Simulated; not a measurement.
The cost of calculations on CH6BeSi

CH6BeSi has 9 atoms, and is taken here with a charge of −1 and with spin multiplicity 2. A run at the PBE0-D4/def2-TZVPD level (156 basis functions) needed 58 s, on 4 threads of an Intel Xeon at 2.5 GHz. Every run below took under a minute.

Neighbour distances: Be–Si 2.19 Å, Be–C 1.67 Å, Si–H 1.49 Å, C–H 1.10 Å. Single points, computed with an electronic-structure code. Settings: def2-TZVPD (156 functions); unrestricted. Each one ran with 4 threads of an Intel Xeon at 2.5 GHz.

Method     Energy (hartree)  Wall time  Notes
PBE-D4     −345.69957        12 s       no search from other starts; started from an earlier run
r²SCAN-D4  −345.87813        22 s       no search from other starts; started from an earlier run
PBE0-D4    −345.74387        58 s

No ratio to PBE-D4 is drawn for r²SCAN-D4 or PBE0-D4, because of different settings or a start from an earlier run. The highest filled level lies above zero in at least one run, where the extra charge is then held only by the finite basis.

The PBE0-D4 run was launched with:
    dft run in.yaml --threads 4 --pin off --events-out ev --progress --plain --max-ram 3916MiB

Each time is the wall time of a single run on a host shared with other jobs, which makes it rough. The program was a development build of December 2026, and later builds may differ in speed. Unless noted, its times include a search for a lower state from other starts. The results hold for the settings shown, and need not be converged.
